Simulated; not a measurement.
# Timings for Ga2P2: PBE, CCSD(T) and more

Ga2P2 has 4 atoms, and is taken here with a charge of −1 and with spin multiplicity 2. A run at the CCSD(T)/def2-SVPD level (124 basis functions) needed 34 s, on 4 threads of an Arm Neoverse V2, building on an earlier run. Every run below took under a minute.

Neighbour distances: Ga–Ga 2.76 Å, Ga–P 2.32 Å. Single points, run with an electronic-structure code. Settings: unrestricted; no search from other starts. Hardware for each run: 4 threads of an Arm Neoverse V2.

| Method | Basis | Energy (hartree) | Correlation energy (hartree) | Wall time | Notes |
| --- | --- | --- | --- | --- | --- |
| PBE-D4 | def2-TZVPD (194 functions) | −4531.65132 | – | 4.1 s | started from an earlier run |
| r²SCAN-D4 | def2-TZVPD (194 functions) | −4532.45832 | – | 12 s | started from an earlier run |
| HF | 6-31G (80 functions) | −4527.26820 | – | 1.3 s |  |
| B3LYP-D4 | 6-31G (80 functions) | −4531.87793 | – | 2.0 s |  |
| PBE0-D4 | def2-TZVPD (194 functions) | −4531.76770 | – | 9.0 s | started from an earlier run |
| PBE-QIDH | def2-TZVPD (194 functions) | −4530.89752 | – | 16 s | 28 frozen orbitals; started from an earlier run |
| MP2 | def2-TZVPD (194 functions) | −4528.75008 | −0.70213 | 7.5 s | 28 frozen orbitals; started from an earlier run |
| RPA@PBE | def2-TZVPD (194 functions) | −4529.09992 | −1.14722 | 7.0 s | 28 frozen orbitals; started from an earlier run |
| CCSD(T) | def2-SVPD (124 functions) | −4528.01654 | −0.69167 | 34 s | 28 frozen orbitals; started from an earlier run |

With matching settings and hardware, B3LYP-D4/6-31G took about 1.5 times as long as HF/6-31G. No ratio to HF/6-31G is drawn for the other higher levels, since the runs differ in settings. ⟨S²⟩ of the unrestricted determinant reaches 1.67, against 0.75 for a pure spin state. The T1 diagnostic reaches 0.055, so coupled cluster is less dependable here than usual.

The CCSD(T)/def2-SVPD run was launched with `dft run in.yaml --threads 4 --pin off --events-out ev --progress --plain --max-ram 4787MiB`.

Each time is the wall time of a single run on a shared host, where other jobs can slow it. The program was a development build of December 2026, and later builds may differ in speed. The results hold for the settings shown, and need not be converged.
